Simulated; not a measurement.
# The cost of calculations on SnBi2

SnBi2 has 3 atoms, and is taken here as neutral and with spin multiplicity 3, which need not be its ground state. A run at the RPA@PBE/def2-TZVP level (150 basis functions) took 6.0 s, on 4 threads of an Arm Neoverse V2, building on an earlier run. Every run below took under a minute.

Neighbour distances: Bi–Bi 2.92 Å, Sn–Bi 2.75 to 3.25 Å. Single points, computed with an electronic-structure code. Settings: def2-TZVP (150 functions); unrestricted; no search from other starts; core potential; started from an earlier run. Hardware for each run: 4 threads of an Arm Neoverse V2.

| Method | Energy (hartree) | Correlation energy (hartree) | Wall time | Notes |
| --- | --- | --- | --- | --- |
| LDA | −642.76379 | – | 1.4 s |  |
| PBE-D4 | −643.70562 | – | 2.8 s |  |
| B97M-V | −643.60854 | – | 12 s |  |
| r²SCAN-D4 | −643.92087 | – | 9.5 s |  |
| PBE0-D4 | −643.65347 | – | 4.6 s |  |
| r²SCAN0-D4 | −643.77698 | – | 21 s |  |
| r²SCANh-D4 | −643.86289 | – | 20 s |  |
| MP2 | −641.65951 | −1.10794 | 4.5 s | 12 frozen orbitals |
| RPA@PBE | −641.92264 | −1.43619 | 6.0 s | 12 frozen orbitals |

No ratio to PBE-D4 is drawn for the higher levels, because of a start from an earlier run. ⟨S²⟩ of the unrestricted determinant reaches 2.74, against 2.00 for a pure spin state.

The RPA@PBE run was launched with `dft run in.yaml --threads 4 --pin off --events-out ev --progress --plain --max-ram 3916MiB`.

Each time is the wall time of a single run on a shared host, where other jobs can slow it. The program was a development build of December 2026, and later builds may differ in speed. The results hold for the settings shown, and need not be converged.
